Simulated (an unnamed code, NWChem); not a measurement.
# C2H4NSi at 10 levels of theory: results, times and hardware

C2H4NSi has 8 atoms, and is taken here with a charge of −1 and with spin multiplicity 1. A run at the CCSD(T)/def2-TZVPPD level (227 basis functions) took 79 s in the unnamed code, on 2 threads of an AMD EPYC 7B13 (Zen 3).

Neighbour distances include: Si–C 2.00 Å, C–N 1.16 Å, C–C 1.44 Å, Si–H 1.54 Å. Single points, computed with the unnamed code. Settings: def2-TZVPPD (227 functions). Each run used 2 threads of an AMD EPYC 7B13 (Zen 3).

| Method | Energy (hartree) | Correlation energy (hartree) | HOMO–LUMO gap (eV) | Wall time | Notes |
| --- | --- | --- | --- | --- | --- |
| PBE-D4 | −422.61157 | – | – | 2.5 s |  |
| r²SCAN-D4 | −422.81629 | – | – | 4.3 s |  |
| B3LYP-D4 | −422.96149 | – | – | 3.5 s |  |
| PBE0-D4 | −422.64230 | – | 4.32 | 3.2 s |  |
| ωB97M-V | −422.84871 | – | – | 11 s |  |
| CCSD(T) | −422.20018 | −0.71252 | – | 79 s | 8 frozen orbitals |

At the same numerical settings on the same kind of machine, r²SCAN-D4 took about 1.7 times as long as PBE-D4, ωB97M-V about 4.3 times and CCSD(T) about 32 times.

Another geometry was used too. Neighbour distances include: Si–C 1.97 Å, C–N 1.16 Å, C–C 1.40 Å, Si–H 1.48 to 1.50 Å. Single points with forces, run with NWChem 7.3.0.

| Method | Basis | Energy (hartree) | HOMO–LUMO gap (eV) |
| --- | --- | --- | --- |
| SVWN5 | 6-31+G* (84 functions) | −420.49598 | 2.21 |
| r²SCAN | STO-3G (28 functions) | −417.57006 | – |
| HF | def2-SVP (80 functions) | −421.22165 | – |
| PBE0 | def2-SVP (80 functions) | −422.37071 | 5.27 |

No ratio to SVWN5/6-31+G* is drawn for r²SCAN/STO-3G or PBE0/def2-SVP, since the runs differ in hardware and settings. The highest filled level lies above zero in at least one run, where the extra charge is then held only by the finite basis.

The CCSD(T)/def2-TZVPPD run was launched with `dft run in.yaml --threads 2 --pin off --events-out ev --progress --plain --max-ram 4352MiB`.

Each time is the wall time of a single run on a shared host, where other jobs can slow it. The unnamed code was a development build of December 2026, and later builds may differ in speed. Unless noted, its times include a search for a lower state from other starts. Results belong to these settings; their convergence is not shown here.
